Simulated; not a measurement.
# What r²SCAN and CCSD(T) cost for C4H6BNOS

C4H6BNOS (SMILES Bc1csc(OC)n1) has 14 atoms, and is taken here as neutral and with spin multiplicity 1. A run at the CCSD(T)/def2-SVP level (146 basis functions) needed 66 s, on 2 threads of an Arm Neoverse V2.

Neighbour distances include: C–S 1.73 to 1.78 Å, C–O 1.33 to 1.43 Å, C–N 1.29 to 1.40 Å, C–C 1.39 Å. Single points, computed with an electronic-structure code. Hardware for each run: 2 threads of an Arm Neoverse V2.

| Method | Basis | Energy (hartree) | Correlation energy (hartree) | Wall time | Notes |
| --- | --- | --- | --- | --- | --- |
| MP2 | def2-TZVPP (343 functions) | −707.92815 | −1.34248 | 22 s | 12 frozen orbitals |
| CCSD(T) | def2-SVP (146 functions) | −707.27058 | −1.17912 | 66 s | 12 frozen orbitals |

No ratio is drawn from the two times, since the runs differ in settings.

Another geometry was used too. Neighbour distances include: C–S 1.71 to 1.80 Å, C–O 1.32 to 1.41 Å, C–N 1.27 to 1.37 Å, C–C 1.37 Å. Single point, run with an electronic-structure code. Settings: def2-SVP (146 functions); no search from other starts. r²SCAN-D4 took 3.6 s on 2 threads of an Arm Neoverse V2. Result: energy −708.45739 hartree, HOMO–LUMO gap 3.53 eV.

The CCSD(T)/def2-SVP run was launched with `dft run input.yaml --threads 2 --pin off --max-ram 5220MiB --events-out events.jsonl --progress --plain --runs-dir runs`.

Each time is the wall time of a single run on a shared host, where other jobs can slow it. The program was a development build of December 2026, and later builds may differ in speed. Unless noted, its times include a search for a lower state from other starts. The results hold for the settings shown, and need not be converged.
